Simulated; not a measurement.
Timings for CH8N2OSi: PBE, CCSD(T) and more

CH8N2OSi (SMILES CO[SiH](N)N) has 13 atoms, and is taken here as neutral and with spin multiplicity 1. A run at the CCSD(T)/def2-TZVPP level (278 basis functions) needed 23 s, on one NVIDIA H100 GPU and 2 threads of an AMD EPYC 7R13 (Zen 3). Every run below took under a minute.

Neighbour distances include: Si–O 1.64 Å, Si–N 1.71 Å, C–O 1.41 Å, Si–H 1.48 Å. Single points, computed with an electronic-structure code. Hardware for each run: one NVIDIA H100 GPU and 2 threads of an AMD EPYC 7R13 (Zen 3).

Method     Basis                       Energy (hartree)  Correlation energy (hartree)  HOMO–LUMO gap (eV)  Dipole (D)  Wall time  Notes
PBE-D4     def2-TZVPP (278 functions)  −516.93770        –                             6.06                1.70        14 s       also forces
r²SCAN-D4  def2-TZVPP (278 functions)  −517.21000        –                             7.13                1.72        14 s       also forces
B3LYP-D4   def2-TZVPP (278 functions)  −517.40158        –                             7.75                1.70        16 s       also forces
PBE0-D4    def2-TZVPP (278 functions)  −516.98276        –                             8.35                –           15 s
ωB97X-V    def2-TZVPP (278 functions)  −517.24049        –                             12.70               –           15 s
B2PLYP     def2-TZVPP (278 functions)  −517.06536        –                             –                   –           18 s       9 frozen orbitals
MP2        def2-QZVPP (538 functions)  −516.50255        −1.03561                      –                   –           20 s       9 frozen orbitals
CCSD(T)    def2-TZVPP (278 functions)  −516.48625        −1.04047                      –                   –           23 s       9 frozen orbitals

No ratio to PBE-D4/def2-TZVPP is drawn for the higher levels, because of different settings or a GPU on a shared host. A busy host probably lengthened these runs.

Another geometry was used too. Neighbour distances include: Si–O 1.65 Å, Si–N 1.70 to 1.71 Å, C–O 1.40 Å, Si–H 1.49 Å. Single points, run with an electronic-structure code. Settings: def2-TZVPP (278 functions). Each one ran with 4 threads of an Intel Xeon 6975P-C (Granite Rapids).

Method   Energy (hartree)  Correlation energy (hartree)  HOMO–LUMO gap (eV)  Wall time  Notes
BLYP-D4  −517.29364        –                             6.02                1.5 s
RPA@PBE  −516.94822        −1.56215                      –                   3.8 s      9 frozen orbitals

On like hardware and at like settings, RPA@PBE took about 2.5 times as long as BLYP-D4.

The CCSD(T)/def2-TZVPP run was launched with:
    dft run in.yaml --threads 2 --pin off --events-out ev --progress --plain --max-ram 32768MiB --backend cuda --devices 0, --max-vram 18GiB

Each time is the wall time of a single run on a shared host, where other jobs can slow it. Other jobs may have used the GPU too. The program was a development build of December 2026, and later builds may differ in speed. Unless noted, its times include a search for a lower state from other starts. The results hold for the settings shown, and need not be converged.
